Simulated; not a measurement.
# Timings for CH7O2PSi2: r²SCAN, CCSD(T) and more

CH7O2PSi2 (SMILES P[SiH]1OC[SiH2]O1) has 13 atoms, and is taken here as neutral and with spin multiplicity 1. A run at the CCSD(T)/def2-SVP level (131 basis functions) took 12 s, on 4 threads of an Arm Neoverse V2. Every run below took under a minute.

Neighbour distances include: Si–P 2.26 Å, Si–O 1.68 Å, Si–C 1.93 Å, C–O 1.44 Å. Single points, run with an electronic-structure code. Hardware for each run: 4 threads of an Arm Neoverse V2.
- PBE0 (def2-SVPD, 194 functions; also forces): 5.1 s; energy −1112.21747 hartree, HOMO–LUMO gap 7.23 eV, dipole 0.77 D
- MP2 (def2-TZVPP, 317 functions; 18 frozen orbitals): 6.9 s; energy −1111.54887 hartree, correlation energy −1.02639 hartree
- CCSD(T) (def2-SVP, 131 functions; 18 frozen orbitals): 12 s; energy −1110.84605 hartree, correlation energy −0.89596 hartree

No ratio to PBE0/def2-SVPD is drawn for MP2/def2-TZVPP or CCSD(T)/def2-SVP, since the runs differ in settings.

Another geometry was used too. Neighbour distances include: Si–P 2.22 Å, Si–O 1.62 to 1.65 Å, Si–C 1.92 Å, C–O 1.42 Å. Single point, run with an electronic-structure code. Settings: def2-SVP (131 functions); no search from other starts. r²SCAN-D4 took 1.8 s on 4 threads of an Arm Neoverse V2. Result: energy −1112.59165 hartree.

The CCSD(T)/def2-SVP run was launched with `dft run input.yaml --threads 4 --pin off --max-ram 7830MiB --events-out events.jsonl --progress --plain --runs-dir runs`.

Times are wall-clock times, each measured once on a host shared with other jobs, which makes it rough. The times of the program are those of a development build of December 2026. Unless noted, its times include a search for a lower state from other starts. Results belong to these settings; their convergence is not shown here.
